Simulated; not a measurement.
What LDA and r²SCAN cost for MgSc2Se4

The system is a crystal of composition MgSc2Se4. A relaxation of cell and atoms at the r²SCAN level (14 atoms, 4×4×4 k mesh) took 1.9 min, on 4 threads of an Intel Xeon at 2.1 GHz (Emerald Rapids).

Starting cell: 14 atoms, space group Fd-3m, edges of 7.941 Å, angles of 60°, 25.29 Å³ per atom. Relaxations of cell and atoms, run with an electronic-structure code. Settings: a 4×4×4 k mesh; no spin polarisation. Each one ran with 4 threads of an Intel Xeon at 2.1 GHz (Emerald Rapids).

Method  Basis        Relaxed volume (Å³/atom)  Gap (eV)  Wall time
LDA     PAW, 420 eV  23.59                     0.89      67 s
PBEsol  PAW, 420 eV  24.36                     1.01      74 s
r²SCAN  PAW, 500 eV  24.92                     1.53      1.9 min

No ratio to LDA is drawn for r²SCAN, since the runs differ in settings.

The r²SCAN run was launched with:
    dft run input.yaml --threads 4 --pin off --max-ram 10240MiB --backend cpu --events-out ev --progress --plain --runs-dir out

Each time is the wall time of a single run on a shared host, where other jobs can slow it. The times of the program are those of a development build of December 2026. Gaps are read on the k mesh, which can miss the band edges. The results hold for the settings shown, and need not be converged.
